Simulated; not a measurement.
# How long does HSE06 take for Mg24BiF47?

The system is a supercell of composition Mg24BiF47 with a charge of −2 per cell. A run at the HSE06 level (72 atoms, 1×1×1 shifted k mesh) needed 14 s, on one NVIDIA GB200 GPU and 8 threads of an Arm Neoverse V2. Every run below took under a minute.

Cell: 72 atoms, edges of 9.277, 9.277 and 9.187 Å, angles of 90°, 10.98 Å³ per atom. Single point with forces, populations and analysis of states, computed with an electronic-structure code. Settings: plane waves to 420 eV with PAW; a 1×1×1 shifted k mesh; no spin polarisation; symmetry off. HSE06 took 14 s on one NVIDIA GB200 GPU and 8 threads of an Arm Neoverse V2. Result: gap 3.76 eV, largest force 0.151 eV/Å.

Starting cell: 72 atoms, edges of 9.277, 9.277 and 9.187 Å, angles of 90°, 10.98 Å³ per atom. Its atoms' positions may differ from those above. Relaxation of the atoms, computed with an electronic-structure code. Further output: populations. Settings: plane waves to 420 eV with PAW; a 1×1×1 shifted k mesh; no spin polarisation; symmetry off. PBEsol took 12 s on one NVIDIA GB200 GPU and 8 threads of an Arm Neoverse V2. Result: gap 2.58 eV.

The HSE06 run was launched with `dft run in.yaml --threads 8 --pin off --max-ram 118750MiB --runs-dir r --events-out ev --progress --plain --backend cuda --devices 0, --max-vram 170GiB`.

Each time is the wall time of a single run on a shared host, where other jobs can slow it. Other jobs may have used the GPU too. The times of the program are those of a development build of December 2026. Gaps lie between the cell's highest filled and lowest empty level on the k mesh. Results belong to these settings; their convergence is not shown here.
